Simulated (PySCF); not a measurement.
CF4 at 4 levels of theory: results, times and hardware

CF4 has 5 atoms, and is taken here as neutral and with spin multiplicity 1. A run at the B3LYP-D3(BJ)/ma-def2-TZVP level (175 basis functions) finished in 6.2 s in PySCF, on 1 thread of an Arm Neoverse N1. Every run below took under a minute.

Neighbour distances: C–F 1.23 Å. No bond of normal length joins CF3 and F, which come within 2.38 Å. Single points, computed with PySCF 2.14.0 (with in-house routines). Settings: ma-def2-TZVP (175 functions); density fitting. Hardware for each run: 1 thread of an Arm Neoverse N1.

Method         Energy (hartree)  HOMO–LUMO gap (eV)  Dipole (D)  Wall time
PBE-D3(BJ)     −437.13072        1.31                7.11        13 s
r²SCAN-D3(BJ)  −437.35459        1.75                7.40        23 s
B3LYP-D3(BJ)   −437.53353        3.33                7.60        6.2 s
PBE0-D3(BJ)    −437.10921        3.86                7.69        6.1 s

At the same numerical settings on the same kind of machine, PBE0-D3(BJ) took about 0.46 times as long as PBE-D3(BJ). A ratio under one can come from fewer iterations or a quieter host. No ratio to PBE-D3(BJ) is drawn for r²SCAN-D3(BJ), since the runs differ in settings.

Each time is the wall time of a single run on a shared host, where other jobs can slow it. The results hold for the settings shown, and need not be converged.
